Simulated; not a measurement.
# How long does HSE06 take for Al48N48Cl?

The system is a supercell of composition Al48N48Cl. A run at the HSE06 level (97 atoms, 1×1×1 shifted k mesh) needed 77 s, on one NVIDIA H100 GPU and 4 threads of an AMD EPYC 7R13 (Zen 3). Every run below took under five minutes.

Cell: 97 atoms, edges of 9.341, 10.787 and 9.967 Å, angles of 90°, 10.35 Å³ per atom. Single point with forces, populations and analysis of states, run with an electronic-structure code. Settings: plane waves to 420 eV with PAW; a 1×1×1 shifted k mesh; spin-polarised; symmetry off. HSE06 took 77 s on one NVIDIA H100 GPU and 4 threads of an AMD EPYC 7R13 (Zen 3). Result: gap 2.34 eV, largest force 0.276 eV/Å, net moment 1.00 μB.

Starting cell: 97 atoms, edges of 9.341, 10.787 and 9.967 Å, angles of 90°, 10.35 Å³ per atom. Its atoms' positions may differ from those above. Relaxation of the atoms, computed with an electronic-structure code. Further output: populations. Settings: plane waves to 420 eV with PAW; a 1×1×1 shifted k mesh; spin-polarised; symmetry off. PBEsol took 76 s on one NVIDIA H100 GPU and 4 threads of an AMD EPYC 7R13 (Zen 3). Result: gap 0.75 eV, net moment 1.00 μB.

The HSE06 run was launched with `dft run in.yaml --threads 4 --pin off --max-ram 61750MiB --runs-dir r --events-out ev --progress --plain --backend cuda --devices 0, --max-vram 37GiB`.

Times are wall-clock times, each measured once on a host shared with other jobs, which makes it rough. Other jobs may have used the GPU too. The program was a development build of December 2026, and later builds may differ in speed. With spin, its times can include a search for a lower state. Gaps lie between the cell's highest filled and lowest empty level on the k mesh. The results hold for the settings shown, and need not be converged.
